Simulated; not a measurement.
How long does PBE0 take for C3H6ClGa?

C3H6ClGa has 11 atoms, and is taken here as neutral and with spin multiplicity 3, which need not be its ground state. A run at the PBE0/def2-SVPD level (173 basis functions) took 10 s, on 2 threads of an Intel Xeon Platinum 8488C (Sapphire Rapids). Every run below took under a minute.

Neighbour distances include: Ga–Cl 2.17 Å, Ga–C 1.95 Å, C–C 1.35 to 1.50 Å, Ga–H 1.55 Å. Single point, run with an electronic-structure code. Settings: def2-SVPD (173 functions); unrestricted. PBE0 took 10 s on 2 threads of an Intel Xeon Platinum 8488C (Sapphire Rapids). Result: energy −2501.86217 hartree.

Another geometry was used too. Neighbour distances include: Ga–Cl 2.09 Å, Ga–C 2.03 Å, C–C 1.33 to 1.50 Å, Ga–H 1.59 Å. Single point, run with an electronic-structure code. Settings: def2-SVP (122 functions); unrestricted; no search from other starts. r²SCAN-D4 took 3.6 s on 2 threads of an Intel Xeon Platinum 8488C (Sapphire Rapids). Result: energy −2502.27964 hartree.

The PBE0/def2-SVPD run was launched with:
    dft run input.yaml --threads 2 --pin off --max-ram 4350MiB --events-out events.jsonl --progress --plain --runs-dir runs

Times are wall-clock times, each measured once on a shared host, where other jobs can slow it. The program was a development build of December 2026, and later builds may differ in speed. Unless noted, its times include a search for a lower state from other starts. Results belong to these settings; their convergence is not shown here.
